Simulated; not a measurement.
# Timings for NiN2H6Br2: PBE, MP2 and more

NiN2H6Br2 has 11 atoms, and is taken here as neutral and with spin multiplicity 3, which need not be its ground state. A run at the MP2/def2-TZVP level (239 basis functions) finished in 17 s, on 4 threads of an Arm Neoverse V2, building on an earlier run. Every run below took under a minute.

Neighbour distances: Ni–Br 2.35 Å, Ni–N 2.03 Å, N–H 1.03 Å. Single points, computed with an electronic-structure code. Settings: unrestricted; no search from other starts; started from an earlier run. Each one ran with 4 threads of an Arm Neoverse V2.

| Method | Basis | Energy (hartree) | Correlation energy (hartree) | Wall time | Notes |
| --- | --- | --- | --- | --- | --- |
| PBE-D4 | def2-TZVP (239 functions) | −6768.83856 | – | 6.5 s |  |
| revPBE-D4 | def2-TZVP (239 functions) | −6769.42664 | – | 7.0 s |  |
| B97M-V | def2-TZVP (239 functions) | −6768.72176 | – | 30 s |  |
| r²SCAN-D4 | def2-TZVP (239 functions) | −6769.89109 | – | 20 s |  |
| HF | 6-31G (111 functions) | −6763.29089 | – | 4.0 s |  |
| HSE06-D4 | def2-TZVP (239 functions) | −6769.02612 | – | 36 s |  |
| PBE0-D4 | def2-TZVP (239 functions) | −6769.02828 | – | 39 s |  |
| r²SCANh-D4 | def2-TZVP (239 functions) | −6769.86451 | – | 30 s |  |
| B2PLYP | def2-TZVP (239 functions) | −6768.89105 | – | 29 s | 25 frozen orbitals |
| MP2 | def2-TZVP (239 functions) | −6765.87807 | −1.54633 | 17 s | 25 frozen orbitals |

No ratio to PBE-D4/def2-TZVP is drawn for the higher levels, because of a start from an earlier run.

The MP2/def2-TZVP run was launched with `dft run in.yaml --threads 4 --pin off --events-out ev --progress --plain --max-ram 8704MiB`.

Times are wall-clock times, each measured once on a shared host, where other jobs can slow it. The times of the program are those of a development build of December 2026. Results belong to these settings; their convergence is not shown here.
